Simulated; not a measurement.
# How long does CCSD(T) take for NaAlSiH4?

NaAlSiH4 has 7 atoms, and is taken here as neutral and with spin multiplicity 1. A run at the CCSD(T)/def2-TZVPP level (172 basis functions) finished in 24 s, on 2 threads of an Arm Neoverse V2. Every run below took under a minute.

Neighbour distances include: Al–Si 2.65 Å, Na–Si 2.74 Å, Na–Al 3.42 Å, Si–H 1.50 to 1.54 Å. Single points, computed with an electronic-structure code. Settings: def2-TZVPP (172 functions). Each run used 2 threads of an Arm Neoverse V2.
- PBE-D4: 1.9 s; energy −696.19201 hartree
- r²SCAN-D4: 3.7 s; energy −696.50805 hartree
- B3LYP-D4: 2.4 s; energy −696.66992 hartree
- PBE0-D4: 2.3 s; energy −696.25902 hartree, HOMO–LUMO gap 2.96 eV
- ωB97M-V: 8.5 s; energy −696.52879 hartree
- CCSD(T) (11 frozen orbitals): 24 s; energy −695.45674 hartree, correlation energy −0.45123 hartree

With matching settings and hardware, r²SCAN-D4 took about 2.0 times as long as PBE-D4, ωB97M-V about 4.6 times and CCSD(T) about 13 times.

The CCSD(T) run was launched with `dft run in.yaml --threads 2 --pin off --events-out ev --progress --plain --max-ram 4352MiB`.

Times are wall-clock times, each measured once on a shared host, where other jobs can slow it. The times of the program are those of a development build of December 2026. Unless noted, its times include a search for a lower state from other starts. The results hold for the settings shown, and need not be converged.
